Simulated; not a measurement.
# How long does PBE0 take for Al3Si7?

Al3Si7 has 10 atoms, and is taken here with a charge of −1 and with spin multiplicity 1. A run at the PBE0-D4/def2-TZVPD level (430 basis functions) finished in 50 s, on 4 threads of an Arm Neoverse V1, building on an earlier run. Every run below took under a minute.

Neighbour distances: Si–Si 2.36 to 2.77 Å, Al–Si 2.50 to 2.79 Å, Al–Al 2.78 to 2.84 Å. Single points, computed with an electronic-structure code. Settings: def2-TZVPD (430 functions); no search from other starts; started from an earlier run. Each one ran with 4 threads of an Arm Neoverse V1.

| Method | Energy (hartree) | HOMO–LUMO gap (eV) | Wall time | Notes |
| --- | --- | --- | --- | --- |
| PBE-D4 | −2752.58768 | 0.99 | 23 s | also forces |
| r²SCAN-D4 | −2753.68803 | 1.09 | 43 s |  |
| PBE0-D4 | −2752.79133 | 2.13 | 50 s |  |

No ratio to PBE-D4 is drawn for r²SCAN-D4 or PBE0-D4, since the runs differ in settings.

The PBE0-D4 run was launched with `dft run in.yaml --threads 4 --pin off --events-out ev --progress --plain --max-ram 6963MiB`.

Each time is the wall time of a single run on a host shared with other jobs, which makes it rough. The times of the program are those of a development build of December 2026. The results hold for the settings shown, and need not be converged.
